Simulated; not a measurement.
# Mg3Nb2Sb2As2: results and run times by method

The system is a crystal of composition Mg3Nb2Sb2As2. A run at the r²SCAN level (9 atoms, 12×12×4 k mesh) finished in 49 s, on 1 thread of an AMD EPYC 9R45 (Zen 5). Every run below took under a minute.

Cell: 9 atoms, space group P-3m1, edges of 4.434, 4.434 and 11.996 Å, angles of 90°, 90° and 120°, 22.70 Å³ per atom. Single points with forces and stress, run with an electronic-structure code. Settings: no spin polarisation. Hardware for each run: 1 thread of an AMD EPYC 9R45 (Zen 5).

| Method | Basis | k mesh | Gap (eV) | Pressure (GPa) | Largest force (eV/Å) | Wall time |
| --- | --- | --- | --- | --- | --- | --- |
| PBE | PAW, 420 eV | 6×6×2 | none | 0.0 | 0.114 | 4.6 s |
| r²SCAN | PAW, 500 eV | 12×12×4 | none | −1.2 | 0.127 | 49 s |

No cost ratio is given, since the runs differ in settings.

The r²SCAN run was launched with `dft run input.yaml --threads 1 --pin off --max-ram 2560MiB --backend cpu --events-out ev --progress --plain --runs-dir out`.

Each time is the wall time of a single run on a host shared with other jobs, which makes it rough. The times of the program are those of a development build of December 2026. Results belong to these settings; their convergence is not shown here.
